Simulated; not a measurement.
# C2HNaSi: results and run times by method

C2HNaSi has 5 atoms, and is taken here with a charge of −1 and with spin multiplicity 2. A run at the r²SCAN-D4/def2-SVPD level (90 basis functions) took 3.3 s, on 2 threads of an Arm Neoverse V1. Every run below took under ten seconds.

Neighbour distances include: Na–Si 2.71 Å, Si–C 1.91 Å, Na–C 2.32 to 2.33 Å, C–C 1.33 Å. Single points, computed with an electronic-structure code. Settings: unrestricted. Hardware for each run: 2 threads of an Arm Neoverse V1.
- r²SCAN-D4 (def2-SVPD, 90 functions; no search from other starts): 3.3 s; energy −528.13144 hartree
- HF (STO-3G, 29 functions): 0.30 s; energy −520.40006 hartree

No ratio is drawn from the two times, since the runs differ in settings.

The r²SCAN-D4/def2-SVPD run was launched with `dft run input.yaml --threads 2 --pin off --max-ram 4350MiB --events-out events.jsonl --progress --plain --runs-dir runs`.

Times are wall-clock times, each measured once on a shared host, where other jobs can slow it. The times of the program are those of a development build of December 2026. Unless noted, its times include a search for a lower state from other starts. The results hold for the settings shown, and need not be converged.
